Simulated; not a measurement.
The cost of calculations on CH5BFIn

CH5BFIn (SMILES [BH2][InH][CH2]F) has 9 atoms, and is taken here as neutral and with spin multiplicity 1. A run at the CCSD(T)/def2-QZVPP level (403 basis functions) finished in 31 s, on one NVIDIA H100 GPU and 2 threads of an AMD EPYC 7R13 (Zen 3). Every run below took under a minute.

Neighbour distances include: In–C 2.19 Å, In–B 2.23 Å, C–F 1.39 Å, In–H 1.74 Å. Single points, computed with an electronic-structure code. Settings: core potential.

Method     Basis                       Energy (hartree)  Correlation energy (hartree)  HOMO–LUMO gap (eV)  Dipole (D)  Wall time  Hardware                                            Notes
PBE-D4     def2-TZVPP (213 functions)  −355.72919        –                             2.56                1.01        2.3 s      2 threads, AMD EPYC 7R13 (Zen 3)                    also forces
r²SCAN-D4  def2-TZVPP (213 functions)  −355.90721        –                             3.12                1.09        4.3 s      2 threads, AMD EPYC 7R13 (Zen 3)                    also forces
B3LYP-D4   def2-TZVPP (213 functions)  −356.01226        –                             4.29                1.19        4.7 s      2 threads, AMD EPYC 7R13 (Zen 3)                    also forces
PBE0-D4    def2-TZVPP (213 functions)  −355.74193        –                             4.70                –           2.9 s      2 threads, AMD EPYC 7R13 (Zen 3)
ωB97M-V    def2-TZVPP (213 functions)  −355.80139        –                             8.73                1.26        11 s       2 threads, AMD EPYC 7R13 (Zen 3)                    also forces
B2PLYP     def2-TZVPP (213 functions)  −355.58708        –                             –                   –           5.5 s      2 threads, AMD EPYC 7R13 (Zen 3)                    7 frozen orbitals
CCSD(T)    def2-TZVPP (213 functions)  −354.96586        −0.86910                      –                   –           15 s       1 × NVIDIA H100 + 2 threads, AMD EPYC 7R13 (Zen 3)  7 frozen orbitals
CCSD(T)    def2-QZVPP (403 functions)  −355.18073        −1.07506                      –                   –           31 s       1 × NVIDIA H100 + 2 threads, AMD EPYC 7R13 (Zen 3)  7 frozen orbitals

At the same numerical settings on the same kind of machine, r²SCAN-D4/def2-TZVPP took about 1.9 times as long as PBE-D4/def2-TZVPP, and ωB97M-V/def2-TZVPP about 4.6 times. No ratio to PBE-D4/def2-TZVPP is drawn for some of the others, since the runs differ in hardware or settings.

Neighbour distances at the start include: In–C 2.26 Å, In–B 2.28 Å, C–F 1.42 Å, In–H 1.78 Å. Geometry optimisation, computed with an electronic-structure code. Settings: def2-TZVP (173 functions); core potential. PBE0-D4 took 21 s on one NVIDIA H100 GPU and 2 threads of an AMD EPYC 7R13 (Zen 3). Result: energy −355.74066 hartree, dipole 1.19 D.

The CCSD(T)/def2-QZVPP run was launched with:
    dft run in.yaml --threads 2 --pin off --events-out ev --progress --plain --max-ram 32768MiB --backend cuda --devices 0, --max-vram 18GiB

Each time is the wall time of a single run on a shared host, where other jobs can slow it. Other jobs may have used the GPU too. The program was a development build of December 2026, and later builds may differ in speed. Unless noted, its times include a search for a lower state from other starts. The results hold for the settings shown, and need not be converged.
